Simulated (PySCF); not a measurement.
# C4H3ClOS: results and run times by method

C4H3ClOS has 10 atoms, and is taken here as neutral and with spin multiplicity 1. An NMR calculation at the PBE0/pcSseg-1 level (148 basis functions) finished in 33 s in PySCF, on 1 thread of an Arm Neoverse N1. Every run below took under a minute.

Neighbour distances: C–Cl 1.76 Å, C–S 1.57 Å, C–O 1.24 Å, C–C 1.30 to 1.38 Å. No bond of normal length joins C4ClOS, H, H and H, which come within 1.43 Å. TDDFT calculation with polarisability, run with PySCF 2.14.0 (with in-house routines). Settings: def2-SVPD (181 functions); density fitting. CAM-B3LYP (5 singlets and 2 triplets) took 46 s on 1 thread of an Arm Neoverse N1. Result: lowest singlet excitation 2.18 eV, HOMO–LUMO gap 6.11 eV.

The geometry is the same as above. NMR calculation with field gradients and a triplet excitation, computed with PySCF 2.14.0 (with in-house routines). Settings: pcSseg-1 (148 functions); density fitting. PBE0 took 33 s on 1 thread of an Arm Neoverse N1. Result: mean C shielding 21.2 ppm, mean H shielding 20.60 ppm, HOMO–LUMO gap 3.80 eV.

Times are wall-clock times, each measured once on a host shared with other jobs, which makes it rough. The results hold for the settings shown, and need not be converged.
